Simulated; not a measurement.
Hg3ZnS4 at 3 levels of theory: results, times and hardware

The system is a crystal of composition Hg3ZnS4. A run at the HSE06 level (8 atoms, 4×2×2 k mesh) needed 1.9 min, on 4 threads of an Arm Neoverse V2. Every run below took under five minutes.

Cell: 8 atoms, space group Amm2, edges of 4.073, 7.113 and 7.113 Å, angles of 70.4°, 90° and 90°, 24.27 Å³ per atom. Single points with forces, stress and bands on a path, run with an electronic-structure code. Settings: no spin polarisation. Each run used 4 threads of an Arm Neoverse V2.

Method  Basis        k mesh  Gap (eV)  Pressure (GPa)  Largest force (eV/Å)  Wall time
PBE     PAW, 420 eV  6×4×4   none      1.9             0.029                 28 s
r²SCAN  PAW, 500 eV  6×4×4   0.27      0.0             0.001                 21 s
HSE06   PAW, 420 eV  4×2×2   0.89      0.2             0.186                 1.9 min

No ratio to PBE is drawn for r²SCAN or HSE06, since the runs differ in settings.

Starting cell: 8 atoms, space group Amm2, edges of 4.121, 7.185 and 7.185 Å, angles of 70.3°, 90° and 90°, 25.05 Å³ per atom. Relaxation of cell and atoms, run with an electronic-structure code. Further output: fields on a grid. Settings: plane waves to 500 eV with PAW; a 6×4×4 k mesh; no spin polarisation. r²SCAN took 96 s on 4 threads of an Arm Neoverse V2. Result: relaxed volume 24.27 Å³/atom, gap 0.27 eV.

The HSE06 run was launched with:
    dft run input.yaml --threads 4 --pin off --max-ram 5529MiB --backend cpu --events-out ev --progress --plain --runs-dir out

Each time is the wall time of a single run on a shared host, where other jobs can slow it. The program was a development build of December 2026, and later builds may differ in speed. Gaps are read on the k mesh, which can miss the band edges. Results belong to these settings; their convergence is not shown here.
